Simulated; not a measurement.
# Timings for CH9NSbSi: HF and r²SCAN

CH9NSbSi (SMILES [CH3][Sb]([NH3+])[SiH3]) has 13 atoms, and is taken here with a charge of +1 and with spin multiplicity 1. A run at the r²SCAN-D4/def2-SVP level (117 basis functions) finished in 2.0 s, on 2 threads of an Arm Neoverse V2. Every run below took under ten seconds.

Neighbour distances include: Si–Sb 2.65 Å, Sb–N 2.37 Å, C–Sb 2.17 Å, Si–H 1.46 to 1.47 Å. Single points, run with an electronic-structure code. Hardware for each run: 2 threads of an Arm Neoverse V2.
- r²SCAN-D4 (def2-SVP, 117 functions; no search from other starts; core potential): 2.0 s; energy −627.62502 hartree
- HF (STO-3G, 55 functions): 0.38 s; energy −6633.25095 hartree

No ratio is drawn from the two times, since the runs differ in settings.

The r²SCAN-D4/def2-SVP run was launched with `dft run input.yaml --threads 2 --pin off --max-ram 4350MiB --events-out events.jsonl --progress --plain --runs-dir runs`.

Each time is the wall time of a single run on a shared host, where other jobs can slow it. The times of the program are those of a development build of December 2026. Unless noted, its times include a search for a lower state from other starts. Results belong to these settings; their convergence is not shown here.
